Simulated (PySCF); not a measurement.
# Timings for C3H10GaO4: ωB97X and PBE0

C3H10GaO4 (SMILES C[O][Ga-]([OH])([O]C)[O]C) has 18 atoms, and is taken here with a charge of −1 and with spin multiplicity 1. A run at the PBE0-D3(BJ)/6-31G* level (150 basis functions) needed 5.1 s in PySCF, on 1 thread of an AMD EPYC 9R45 (Zen 5). Every run below took under a minute.

Neighbour distances: Ga–O 1.85 Å, C–O 1.38 Å, O–H 0.96 Å, C–H 1.11 Å. Single points, computed with PySCF 2.14.0 (with in-house routines). Settings: density fitting. Each run used 1 thread of an AMD EPYC 9R45 (Zen 5).
- PBE0-D3(BJ) (6-31G*, 150 functions): 5.1 s; energy −2345.20900 hartree, HOMO–LUMO gap 7.60 eV
- ωB97X-D3(BJ) (ma-def2-SVP, 212 functions): 10 s; energy −2345.78002 hartree, HOMO–LUMO gap 9.29 eV

No ratio is drawn from the two times, since the runs differ in settings.

Each time is the wall time of a single run on a host shared with other jobs, which makes it rough. The results hold for the settings shown, and need not be converged.
